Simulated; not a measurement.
# CH2BrMgN: results and run times by method

CH2BrMgN (SMILES C=[N][Mg][Br]) has 6 atoms, and is taken here as neutral and with spin multiplicity 1. A geometry optimisation at the PBE0-D4/def2-SVPD level (118 basis functions) took 2.6 min, on 1 thread of an Arm Neoverse V2. Every run below took under five minutes.

Neighbour distances at the start: Mg–Br 2.36 Å, Mg–N 1.89 Å, C–N 1.26 Å, C–H 1.12 Å. Geometry optimisations, run with an electronic-structure code. Settings: def2-SVPD (118 functions). Each one ran with 1 thread of an Arm Neoverse V2.

| Method | Energy (hartree) | Dipole (D) | Wall time |
| --- | --- | --- | --- |
| HF | −2865.13364 | 2.50 | 53 s |
| PBE0-D4 | −2867.40070 | 2.14 | 2.6 min |

No ratio is drawn from the two times, because of possibly different numbers of steps.

The PBE0-D4 run was launched with `dft run input.yaml --threads 1 --pin off --max-ram 2560MiB --backend cpu --events-out ev --progress --plain --runs-dir out`.

Each time is the wall time of a single run on a host shared with other jobs, which makes it rough. The program was a development build of December 2026, and later builds may differ in speed. Unless noted, its times include a search for a lower state from other starts. The results hold for the settings shown, and need not be converged.
